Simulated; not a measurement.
The cost of calculations on Li3Al3

Li3Al3 has 6 atoms, and is taken here as neutral and with spin multiplicity 1. A run at the CCSD(T)/def2-TZVPP level (183 basis functions) needed 22 s, on 4 threads of an Arm Neoverse V1, building on an earlier run. Every run below took under a minute.

Neighbour distances: Al–Al 2.49 to 2.52 Å, Li–Al 2.63 to 3.09 Å, Li–Li 3.17 Å. Single points, computed with an electronic-structure code. Settings: no search from other starts; started from an earlier run. Hardware for each run: 4 threads of an Arm Neoverse V1.

Method     Basis                       Energy (hartree)  Correlation energy (hartree)  HOMO–LUMO gap (eV)  Dipole (D)  Wall time  Notes
PBE-D4     def2-TZVP (153 functions)   −749.38982        –                             0.82                7.24        1.8 s      also forces
r²SCAN-D4  def2-TZVP (153 functions)   −749.74582        –                             0.90                –           3.3 s
HF         def2-TZVP (153 functions)   −748.04079        –                             4.79                –           1.9 s
BHLYP-D4   def2-TZVP (153 functions)   −749.81772        –                             2.91                –           2.4 s
PBE0-D4    def2-TZVP (153 functions)   −749.45151        –                             1.90                –           2.0 s
CCSD(T)    def2-TZVPP (183 functions)  −748.48119        −0.43940                      –                   –           22 s       15 frozen orbitals

No ratio to PBE-D4/def2-TZVP is drawn for the higher levels, since the runs differ in settings.

The CCSD(T)/def2-TZVPP run was launched with:
    dft run in.yaml --threads 4 --pin off --events-out ev --progress --plain --max-ram 3916MiB

Each time is the wall time of a single run on a host shared with other jobs, which makes it rough. The times of the program are those of a development build of December 2026. Results belong to these settings; their convergence is not shown here.
